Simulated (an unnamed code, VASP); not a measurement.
# What HSE06 cost for MnAl15N16

The system is a supercell of composition MnAl15N16. A run at the HSE06 level (32 atoms, 1×1×1 shifted k mesh) finished in 67 s in the unnamed code, on one NVIDIA H100 GPU and 4 threads of an AMD EPYC 7R13 (Zen 3).

Cell: 32 atoms, edges of 6.228, 6.228 and 9.967 Å, angles of 90°, 90° and 120°, 10.46 Å³ per atom. Single points with forces, populations and analysis of states, run with the unnamed code. Settings: a 1×1×1 shifted k mesh; spin-polarised; symmetry off.

| Method | Basis | Gap (eV) | Largest force (eV/Å) | Net moment (μB) | Wall time | Hardware |
| --- | --- | --- | --- | --- | --- | --- |
| r²SCAN | PAW, 500 eV | 0.60 | 0.379 | 4.00 | 22 s | 4 threads, AMD EPYC 7R13 (Zen 3) |
| HSE06 | PAW, 420 eV | 2.10 | 0.391 | 4.00 | 67 s | 1 × NVIDIA H100 + 4 threads, AMD EPYC 7R13 (Zen 3) |

No cost ratio is given, since the runs differ in hardware and settings.

Another structure of this composition: 32 atoms, edges of 6.220, 6.220 and 9.960 Å, angles of 90°, 90° and 120°, 10.43 Å³ per atom. Single points with forces, stress and populations, run with VASP 6.6.1. Settings: plane waves to 450 eV with PAW (Al, Mn_pv, N); spin-polarised; symmetry off; total moment held. Hardware for each run: 4 MPI ranks on an AMD EPYC 9R14 (Zen 4).

| Method | k mesh | Largest force (eV/Å) | Notes |
| --- | --- | --- | --- |
| PBEsol | 3×3×2 | 0.363 |  |
| HSE06 | 2×2×2 | 0.110 | PRECFOCK = Fast; NKRED = 2 |

The HSE06 (unnamed code) run was launched with `dft run in.yaml --threads 4 --pin off --max-ram 61750MiB --runs-dir r --events-out ev --progress --plain --backend cuda --devices 0, --max-vram 37GiB`.

Times are wall-clock times, each measured once on a host shared with other jobs, which makes it rough. Other jobs may have used the GPU too. The times of the unnamed code are those of a development build of December 2026. With spin, its times can include a search for a lower state. Gaps lie between the cell's highest filled and lowest empty level on the k mesh. The 1×1×1 mesh is coarse, and a denser one would cost more. The results hold for the settings shown, and need not be converged.
